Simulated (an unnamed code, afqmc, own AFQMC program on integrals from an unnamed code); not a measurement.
How long does CCSD(T) take for C3H9ClNTa?

C3H9ClNTa has 15 atoms, and is taken here as neutral and with spin multiplicity 1. A run at the CCSD(T)/def2-TZVPP level (348 basis functions) took 39 s in the unnamed code, on one NVIDIA H100 GPU and 1 thread of an AMD EPYC 7R13 (Zen 3).

Neighbour distances include: Ta–Cl 2.34 Å, Ta–N 1.76 Å, Ta–C 2.15 Å, C–N 1.42 Å. Single points, computed with the unnamed code. Settings: core potential. Each one ran with one NVIDIA H100 GPU and 1 thread of an AMD EPYC 7R13 (Zen 3).

Method   Basis                       Energy (hartree)  Correlation energy (hartree)  Wall time  Notes
PBE      def2-TZVP (255 functions)   −691.50693        –                             14 s       unrestricted
r²SCAN   def2-TZVP (255 functions)   −691.79319        –                             17 s       unrestricted
HF       def2-SVP (151 functions)    −688.98261        –                             9.0 s      unrestricted
B3LYP    def2-TZVP (255 functions)   −691.94078        –                             13 s       unrestricted
PBE0     def2-TZVP (255 functions)   −691.51629        –                             16 s       unrestricted
ωB97M-V  def2-TZVP (255 functions)   −691.68109        –                             16 s       unrestricted
B2PLYP   def2-TZVP (255 functions)   −691.41512        –                             20 s       13 frozen orbitals; unrestricted
MP2      def2-QZVPP (649 functions)  −690.58304        −1.20172                      18 s       13 frozen orbitals
CCSD(T)  def2-TZVPP (348 functions)  −690.58052        −1.22118                      39 s       13 frozen orbitals

No ratio to PBE/def2-TZVP is drawn for the higher levels, because of different settings or searches for a lower state.

The geometry is the same as above. Single point, computed with afqmc (an in-house AFQMC program). Settings: def2-SVP (151 functions); 38 correlated electrons; integrals made beforehand. AFQMC/CISD (phaseless, with the CISD trial state; statistical error 1.00 millihartree) result: energy −689.97721 hartree.

The CCSD(T)/def2-TZVPP run was launched with:
    dft run in.yaml --threads 1 --pin off --events-out ev --progress --plain --max-ram 24576MiB --backend cuda --devices 0, --max-vram 18GiB

Times are wall-clock times, each measured once on a host shared with other jobs, which makes it rough. Other jobs may have used the GPU too. The unnamed code was a development build of December 2026, and later builds may differ in speed. Unless noted, its times include a search for a lower state from other starts. The results hold for the settings shown, and need not be converged.
